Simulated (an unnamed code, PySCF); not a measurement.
# How long does CCSD(T) take for C6H5NS2?

C6H5NS2 (SMILES Sc1csc2cc[nH]c12) has 14 atoms, and is taken here as neutral and with spin multiplicity 1. A run at the CCSD(T)/def2-SVP level (159 basis functions) took 55 s in the unnamed code, on 4 threads of an Arm Neoverse V1.

Neighbour distances include: C–S 1.73 to 1.77 Å, C–N 1.36 to 1.37 Å, C–C 1.36 to 1.42 Å, S–H 1.33 Å. TDDFT calculations with polarisability, computed with PySCF 2.14.0 (with in-house routines). Settings: def2-SVPD (234 functions); density fitting.

| Method | Lowest singlet excitation (eV) | HOMO–LUMO gap (eV) | Notes |
| --- | --- | --- | --- |
| OPBE | 4.18 | 3.78 | 3 singlets |
| PBE0 | 4.69 | 5.49 | 6 singlets and 2 triplets |

Another geometry was used too. Neighbour distances include: C–S 1.75 to 1.78 Å, C–N 1.37 to 1.38 Å, C–C 1.39 to 1.43 Å, S–H 1.37 Å. Single points, run with the unnamed code. Hardware for each run: 4 threads of an Arm Neoverse V1.

| Method | Basis | Energy (hartree) | Correlation energy (hartree) | Wall time | Notes |
| --- | --- | --- | --- | --- | --- |
| MP2 | def2-TZVPP (371 functions) | −1081.21962 | −1.50158 | 16 s | 17 frozen orbitals |
| CCSD(T) | def2-SVP (159 functions) | −1080.44102 | −1.31419 | 55 s | 17 frozen orbitals |

No cost ratio is given, since the runs differ in settings.

Neighbour distances include: C–S 1.73 to 1.77 Å, C–N 1.36 to 1.37 Å, C–C 1.36 to 1.42 Å, S–H 1.33 Å. Single point, run with the unnamed code. Settings: def2-SVP (159 functions); no search from other starts. r²SCAN-D4 took 2.9 s on 4 threads of an Arm Neoverse V1. Result: energy −1082.09582 hartree.

The CCSD(T)/def2-SVP run was launched with `dft run input.yaml --threads 4 --pin off --max-ram 7830MiB --events-out events.jsonl --progress --plain --runs-dir runs`.

Each time is the wall time of a single run on a host shared with other jobs, which makes it rough. The unnamed code was a development build of December 2026, and later builds may differ in speed. Unless noted, its times include a search for a lower state from other starts. Results belong to these settings; their convergence is not shown here.
